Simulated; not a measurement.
# BaGaSnH at 3 levels of theory: results, times and hardware

The system is a crystal of composition BaGaSnH. A run at the HSE06 level (4 atoms, 6×6×4 k mesh) finished in 8.1 min, on 2 threads of an Intel Xeon Platinum 8259CL (Cascade Lake). Every run below took under ten minutes.

Cell: 4 atoms, space group P3m1, edges of 4.533, 4.533 and 5.207 Å, angles of 90°, 90° and 120°, 23.17 Å³ per atom. Single points with forces, stress, DOS, Bader charges, populations and fields on a grid, run with an electronic-structure code. Settings: plane waves to 420 eV with PAW (an earlier set); no spin polarisation. Each run used 2 threads of an Intel Xeon Platinum 8259CL (Cascade Lake).
- PBEsol (9×9×7 mesh; also bands on a path): 67 s; gap 0.51 eV, pressure 0.0 GPa, largest force 0.004 eV/Å
- HSE06 (6×6×4 mesh; also bands on a path): 8.1 min; gap 0.95 eV, pressure 1.6 GPa, largest force 0.094 eV/Å
- PBE0 (6×6×4 mesh): 3.4 min; gap 1.51 eV, pressure 1.5 GPa, largest force 0.098 eV/Å

No ratio to PBEsol is drawn for HSE06 or PBE0, since the runs differ in settings.

The HSE06 run was launched with `dft run input.yaml --threads 2 --pin off --max-ram 5632MiB --backend cpu --events-out ev --progress --plain --runs-dir out`.

Times are wall-clock times, each measured once on a shared host, where other jobs can slow it. The program was a development build of December 2026, and later builds may differ in speed. Gaps are read on the k mesh, which can miss the band edges. Results belong to these settings; their convergence is not shown here.
